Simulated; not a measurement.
# How long does HSE06 take for In31BiP32?

The system is a supercell of composition In31BiP32 with a charge of −1 per cell. A run at the HSE06 level (64 atoms, 1×1×1 shifted k mesh) needed 54 s, on one NVIDIA GB200 GPU and 8 threads of an Arm Neoverse V2. Every run below took under a minute.

Cell: 64 atoms, edges of 11.756 Å, angles of 90°, 25.39 Å³ per atom. Single point with forces, populations and analysis of states, run with an electronic-structure code. Settings: plane waves to 420 eV with PAW; a 1×1×1 shifted k mesh; spin-polarised; symmetry off. HSE06 took 54 s on one NVIDIA GB200 GPU and 8 threads of an Arm Neoverse V2. Result: largest force 0.083 eV/Å.

At one k point in this cell, the results of HSE06 may be off.

Starting cell: 64 atoms, edges of 11.756 Å, angles of 90°, 25.39 Å³ per atom. Its atoms' positions may differ from those above. Relaxation of the atoms, run with an electronic-structure code. Further output: populations. Settings: plane waves to 420 eV with PAW; a 1×1×1 shifted k mesh; spin-polarised; symmetry off. PBEsol took 7.1 s on one NVIDIA GB200 GPU and 8 threads of an Arm Neoverse V2. Result: gap 0.06 eV, net moment 0.91 μB.

The HSE06 run was launched with `dft run in.yaml --threads 8 --pin off --max-ram 118750MiB --runs-dir r --events-out ev --progress --plain --backend cuda --devices 0, --max-vram 170GiB`.

Times are wall-clock times, each measured once on a host shared with other jobs, which makes it rough. Other jobs may have used the GPU too. The times of the program are those of a development build of December 2026. With spin, its times can include a search for a lower state. Gaps lie between the cell's highest filled and lowest empty level on the k mesh. Results belong to these settings; their convergence is not shown here.
